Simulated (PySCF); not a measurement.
C8H11N at 2 levels of theory: results, times and hardware

C8H11N (SMILES Cc1ccc(N)cc1C) has 20 atoms, and is taken here as neutral and with spin multiplicity 1. An NMR calculation at the B3LYP/pcSseg-1 level (208 basis functions) took 48 s in PySCF, on 1 thread of an Intel Xeon at 2.7 GHz. Every run below took under five minutes.

Neighbour distances: C–N 1.38 Å, C–C 1.39 to 1.50 Å, N–H 1.01 Å, C–H 1.09 to 1.10 Å. NMR calculations, computed with PySCF 2.14.0 (with in-house routines). Settings: pcSseg-1 (208 functions); density fitting. Each run used 1 thread of an Intel Xeon at 2.7 GHz.

Method  Mean C shielding (ppm)  Mean H shielding (ppm)  HOMO–LUMO gap (eV)  Wall time  Notes
B3LYP   74.4                    27.97                   5.38                48 s
WP04    67.5                    28.06                   4.87                70 s       continuum solvent, chloroform; also field gradients and fields on a grid

No cost ratio is given, since the runs differ in settings.

Times are wall-clock times, each measured once on a shared host, where other jobs can slow it. Results belong to these settings; their convergence is not shown here.
